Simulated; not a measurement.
# Timings for C2H8B2S: LDA, CCSD(T) and more

C2H8B2S has 13 atoms, and is taken here as neutral and with spin multiplicity 1. A run at the CCSD(T)/def2-TZVPP level (278 basis functions) needed 3.1 min, on 4 threads of an Arm Neoverse V2.

Neighbour distances include: C–S 1.87 Å, B–S 1.89 to 1.90 Å, C–C 1.50 Å, B–C 1.55 Å. Single points, computed with an electronic-structure code. Each run used 4 threads of an Arm Neoverse V2.

| Method | Basis | Energy (hartree) | Correlation energy (hartree) | HOMO–LUMO gap (eV) | Dipole (D) | Wall time | Notes |
| --- | --- | --- | --- | --- | --- | --- | --- |
| LDA | def2-TZVPP (278 functions) | −526.27343 | – | 5.52 | – | 1.4 s |  |
| revPBE-D4 | def2-TZVPP (278 functions) | −528.90672 | – | 5.66 | – | 2.3 s |  |
| B97M-V | def2-TZVPP (278 functions) | −528.91040 | – | 6.22 | – | 11 s |  |
| r²SCAN-D4 | def2-TZVPP (278 functions) | −528.87438 | – | 6.14 | 1.86 | 5.5 s | also forces |
| HSE06-D4 | def2-TZVPP (278 functions) | −528.66589 | – | 7.03 | – | 3.5 s |  |
| PBE0-D4 | def2-TZVPP (278 functions) | −528.68325 | – | 7.81 | – | 3.4 s |  |
| r²SCAN0-D4 | def2-TZVPP (278 functions) | −528.86372 | – | 8.13 | – | 6.0 s |  |
| PBE-QIDH | def2-TZVPP (278 functions) | −528.57045 | – | – | – | 6.5 s | 9 frozen orbitals |
| MP2 | def2-QZVPP (538 functions) | −528.16849 | −0.81751 | – | – | 31 s | 9 frozen orbitals |
| RPA@PBE | def2-TZVPP (278 functions) | −528.59657 | −1.31380 | – | – | 6.0 s | 9 frozen orbitals |
| CCSD(T) | def2-TZVPP (278 functions) | −528.19009 | −0.85649 | – | – | 3.1 min | 9 frozen orbitals |

On like hardware and at like settings, PBE-QIDH/def2-TZVPP took about 4.8 times as long as LDA/def2-TZVPP, RPA@PBE/def2-TZVPP about 4.5 times and CCSD(T)/def2-TZVPP about 140 times. No ratio to LDA/def2-TZVPP is drawn for r²SCAN-D4/def2-TZVPP or MP2/def2-QZVPP, since the runs differ in settings.

The CCSD(T)/def2-TZVPP run was launched with `dft run in.yaml --threads 4 --pin off --events-out ev --progress --plain --max-ram 10444MiB`.

Times are wall-clock times, each measured once on a shared host, where other jobs can slow it. The program was a development build of December 2026, and later builds may differ in speed. Unless noted, its times include a search for a lower state from other starts. Results belong to these settings; their convergence is not shown here.
